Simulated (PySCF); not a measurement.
# C4H7N: results and run times by method

C4H7N (SMILES C=CN1CC1) has 12 atoms, and is taken here as neutral and with spin multiplicity 1. A TDDFT calculation at the PBE0/def2-SVPD level (156 basis functions) needed 12 s in PySCF, on 1 thread of an Arm Neoverse V2. Every run below took under a minute.

Neighbour distances: C–N 1.38 to 1.43 Å, C–C 1.33 to 1.48 Å, C–H 1.07 to 1.09 Å. TDDFT calculations with polarisability, computed with PySCF 2.14.0 (with in-house routines). Settings: density fitting. Each one ran with 1 thread of an Arm Neoverse V2.
- PBE (def2-SVPD, 156 functions; 3 singlets and 2 triplets; continuum solvent, cyclohexane): 9.2 s; lowest singlet excitation 5.39 eV, HOMO–LUMO gap 4.66 eV
- PBE0 (def2-SVPD, 156 functions; 6 singlets and 2 triplets): 12 s; lowest singlet excitation 5.97 eV, HOMO–LUMO gap 6.74 eV
- ωB97X-D (MINI, 32 functions; 3 singlets and 5 triplets): 2.1 s; lowest singlet excitation 7.15 eV, HOMO–LUMO gap 10.85 eV

No ratio to PBE/def2-SVPD is drawn for PBE0/def2-SVPD or ωB97X-D/MINI, since the runs differ in settings.

Each time is the wall time of a single run on a host shared with other jobs, which makes it rough. The results hold for the settings shown, and need not be converged.
